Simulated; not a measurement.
# Si2Cl at 14 levels of theory: results, times and hardware

Si2Cl has 3 atoms, and is taken here as neutral and with spin multiplicity 2. A run at the MP2/def2-TZVP level (111 basis functions) finished in 1.4 s, on 4 threads of an Arm Neoverse V1, building on an earlier run. Every run below took under five minutes.

Neighbour distances: Si–Cl 2.08 Å, Si–Si 2.32 Å. Single points, computed with an electronic-structure code. Hardware for each run: 1 thread of an Intel Xeon 6975P-C (Granite Rapids).

| Method | Basis | Energy (hartree) | Correlation energy (hartree) | Wall time | Notes |
| --- | --- | --- | --- | --- | --- |
| BLYP | def2-QZVPP (210 functions) | −1039.18659 | – | 39 s | unrestricted |
| PBE | def2-QZVPP (210 functions) | −1038.69969 | – | 49 s | unrestricted |
| B97M-V | def2-QZVPP (210 functions) | −1038.90200 | – | 1.8 min | unrestricted |
| r²SCAN | def2-QZVPP (210 functions) | −1039.08893 | – | 1.9 min | unrestricted |
| HF | def2-QZVPP (210 functions) | −1037.36864 | – | 1.8 min | unrestricted |
| B3LYP | def2-QZVPP (210 functions) | −1039.22583 | – | 67 s | unrestricted |
| PBE0 | def2-QZVPP (210 functions) | −1038.77799 | – | 81 s | unrestricted |
| ωB97M-V | def2-QZVPP (210 functions) | −1039.10895 | – | 79 s | unrestricted |
| B2PLYP | def2-QZVPP (210 functions) | −1038.80686 | – | 1.8 min | 15 frozen orbitals; unrestricted |
| RPA@PBE | cc-pVDZ (54 functions) | −1037.76807 | −0.48452 | 16 s | 15 frozen orbitals; unrestricted |
| CCSD(T) | def2-mTZVP (66 functions) | −1037.61780 | −0.31790 | 26 s | 15 frozen orbitals; restricted open-shell; no search from other starts; also forces |
| CCSDT(Q) | cc-pVDZ (54 functions) | −1037.63208 | −0.33127 | 74 s | 15 frozen orbitals; restricted open-shell |

No ratio to PBE/def2-QZVPP is drawn for the higher levels, because of different settings or searches for a lower state. ⟨S²⟩ of the unrestricted determinant reaches 1.78, against 0.75 for a pure spin state. The T1 diagnostic reaches 0.056, so coupled cluster is less dependable here than usual.

Another geometry was used too. Neighbour distances: Si–Cl 2.04 Å, Si–Si 2.14 Å. Single points, computed with an electronic-structure code. Settings: def2-TZVP (111 functions); unrestricted; no search from other starts; started from an earlier run. Each one ran with 4 threads of an Arm Neoverse V1.

| Method | Energy (hartree) | Correlation energy (hartree) | Wall time | Notes |
| --- | --- | --- | --- | --- |
| PBE-D4 | −1038.67354 | – | 4.5 s |  |
| MP2 | −1037.67359 | −0.35611 | 1.4 s | 15 frozen orbitals |

No ratio is drawn from the two times, because of a start from an earlier run. ⟨S²⟩ of the unrestricted determinant reaches 1.16, against 0.75 for a pure spin state.

The MP2/def2-TZVP run was launched with `dft run in.yaml --threads 4 --pin off --events-out ev --progress --plain --max-ram 3916MiB`.

Times are wall-clock times, each measured once on a shared host, where other jobs can slow it. The program was a development build of December 2026, and later builds may differ in speed. Unless noted, its times include a search for a lower state from other starts. The results hold for the settings shown, and need not be converged.
